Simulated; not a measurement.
# What PBEsol and r²SCAN cost for CsAuBr2

The system is a crystal of composition CsAuBr2. A relaxation of cell and atoms at the r²SCAN level (8 atoms, 4×4×4 k mesh) finished in 3.6 min, on 2 threads of an Intel Xeon Platinum 8488C (Sapphire Rapids), building on an earlier run.

Starting cell: 8 atoms, space group Cmcm, edges of 4.526, 10.097 and 5.883 Å, angles of 90°, 90° and 103°, 32.75 Å³ per atom. Relaxation of cell and atoms, run with an electronic-structure code. Further output: DOS, Bader charges, populations and fields on a grid. Settings: plane waves to 500 eV with PAW; a 4×4×4 k mesh; no spin polarisation; started from an earlier run. r²SCAN took 3.6 min on 2 threads of an Intel Xeon Platinum 8488C (Sapphire Rapids). Result: relaxed volume 34.51 Å³/atom, gap 1.59 eV.

Another cell: 8 atoms, space group Cmcm, edges of 4.628, 10.324 and 6.015 Å, angles of 90°, 90° and 103°, 35.02 Å³ per atom. Single point with forces and stress, run with an electronic-structure code. Settings: plane waves to 420 eV with PAW; a 4×4×3 k mesh; no spin polarisation. PBEsol took 6.4 s on 1 thread of an Intel Xeon 6975P-C (Granite Rapids). Result: gap 0.87 eV, pressure −2.0 GPa, largest force 0.450 eV/Å.

The r²SCAN run was launched with `dft run input.yaml --threads 2 --pin off --max-ram 3584MiB --backend cpu --events-out ev --progress --plain --runs-dir out`.

Times are wall-clock times, each measured once on a shared host, where other jobs can slow it. The times of the program are those of a development build of December 2026. Gaps are read on the k mesh, which can miss the band edges. The results hold for the settings shown, and need not be converged.
